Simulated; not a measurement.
# Timings for Mg8Al15BiO32: PBEsol and HSE06

The system is a supercell of composition Mg8Al15BiO32. A run at the HSE06 level (56 atoms, 1×1×1 shifted k mesh) finished in 42 s, on one NVIDIA H100 GPU and 2 threads of an AMD EPYC 7R13 (Zen 3). Every run below took under a minute.

Cell: 56 atoms, edges of 8.106 Å, angles of 90°, 9.51 Å³ per atom. Single point with forces, populations and analysis of states, run with an electronic-structure code. Settings: plane waves to 420 eV with PAW; a 1×1×1 shifted k mesh; no spin polarisation; symmetry off. HSE06 took 42 s on one NVIDIA H100 GPU and 2 threads of an AMD EPYC 7R13 (Zen 3). Result: gap 5.03 eV, largest force 0.199 eV/Å.

Starting cell: 56 atoms, edges of 8.106 Å, angles of 90°, 9.51 Å³ per atom. Its atoms' positions may differ from those above. Relaxation of the atoms, run with an electronic-structure code. Further output: populations. Settings: plane waves to 420 eV with PAW; a 1×1×1 shifted k mesh; no spin polarisation; symmetry off. PBEsol took 43 s on one NVIDIA H100 GPU and 2 threads of an AMD EPYC 7R13 (Zen 3). Result: gap 3.81 eV.

The HSE06 run was launched with `dft run in.yaml --threads 2 --pin off --max-ram 20900MiB --runs-dir r --events-out ev --progress --plain --backend cuda --devices 0, --max-vram 18GiB`.

Times are wall-clock times, each measured once on a shared host, where other jobs can slow it. Other jobs may have used the GPU too. The times of the program are those of a development build of December 2026. Gaps lie between the cell's highest filled and lowest empty level on the k mesh. The 1×1×1 mesh is coarse, and a denser one would cost more. The results hold for the settings shown, and need not be converged.
